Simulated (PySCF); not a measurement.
# What PW91 and PBE0 cost for CH9GeN3

CH9GeN3 (SMILES C[NH][GeH]([NH2])[NH2]) has 14 atoms, and is taken here as neutral and with spin multiplicity 1. A TDDFT calculation at the PBE0/def2-SVPD level (190 basis functions) took 57 s in PySCF, on 1 thread of an Intel Xeon at 2.5 GHz. Every run below took under a minute.

Neighbour distances include: Ge–N 1.81 to 1.83 Å, C–N 1.45 Å, Ge–H 1.51 Å, N–H 1.01 Å. TDDFT calculations with polarisability, computed with PySCF 2.14.0 (with in-house routines). Settings: density fitting.
- PW91 (STO-3G, 47 functions; 1 singlet and 2 triplets; also fields on a grid): 14 s on 1 thread of an Intel Xeon Platinum 8259CL (Cascade Lake); lowest singlet excitation 7.02 eV, HOMO–LUMO gap 6.69 eV
- PBE0 (def2-SVPD, 190 functions; 6 singlets and 2 triplets): 57 s on 1 thread of an Intel Xeon at 2.5 GHz; lowest singlet excitation 5.75 eV, HOMO–LUMO gap 6.94 eV

No cost ratio is given, since the runs differ in hardware and settings.

Each time is the wall time of a single run on a host shared with other jobs, which makes it rough. Results belong to these settings; their convergence is not shown here.
